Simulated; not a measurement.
# How long does HSE06 take for Ge63P?

The system is a supercell of composition Ge63P. A run at the HSE06 level (64 atoms, 1×1×1 shifted k mesh) needed 2.1 min, on one NVIDIA GB300 GPU and 8 threads of an Arm Neoverse V2.

Cell: 64 atoms, edges of 11.351 Å, angles of 90°, 22.85 Å³ per atom. Single points with forces, populations and analysis of states, run with an electronic-structure code. Settings: a 1×1×1 shifted k mesh; spin-polarised; symmetry off. Each one ran with one NVIDIA GB300 GPU and 8 threads of an Arm Neoverse V2.

| Method | Basis | Gap (eV) | Largest force (eV/Å) | Net moment (μB) | Wall time |
| --- | --- | --- | --- | --- | --- |
| r²SCAN | PAW, 500 eV | 0.13 | 0.047 | 1.00 | 15 s |
| HSE06 | PAW, 420 eV | – | 0.042 | – | 2.1 min |

No ratio is drawn from the two times, since the runs differ in settings. At one k point in this cell, the results of HSE06 may be off.

Starting cell: 64 atoms, edges of 11.351 Å, angles of 90°, 22.85 Å³ per atom. Its atoms' positions may differ from those above. Relaxations of the atoms and part of the cell, computed with an electronic-structure code. Settings: a 2×2×2 k mesh; no spin polarisation. Each one ran with 8 threads of an AMD EPYC 9R45 (Zen 5).

| Method | Basis | Relaxed volume (Å³/atom) | Gap (eV) | Wall time |
| --- | --- | --- | --- | --- |
| PBEsol | PAW, 420 eV | 22.91 | none | 3.5 min |
| r²SCAN | PAW, 500 eV | 22.89 | none | 5.7 min |

No ratio is drawn from the two times, since the runs differ in settings.

The HSE06 run was launched with `dft run in.yaml --threads 8 --pin off --max-ram 118750MiB --runs-dir r --events-out ev --progress --plain --backend cuda --devices 0,`.

Each time is the wall time of a single run on a shared host, where other jobs can slow it. Other jobs may have used the GPU too. The program was a development build of December 2026, and later builds may differ in speed. With spin, its times can include a search for a lower state. Gaps lie between the cell's highest filled and lowest empty level on the k mesh. Results belong to these settings; their convergence is not shown here.
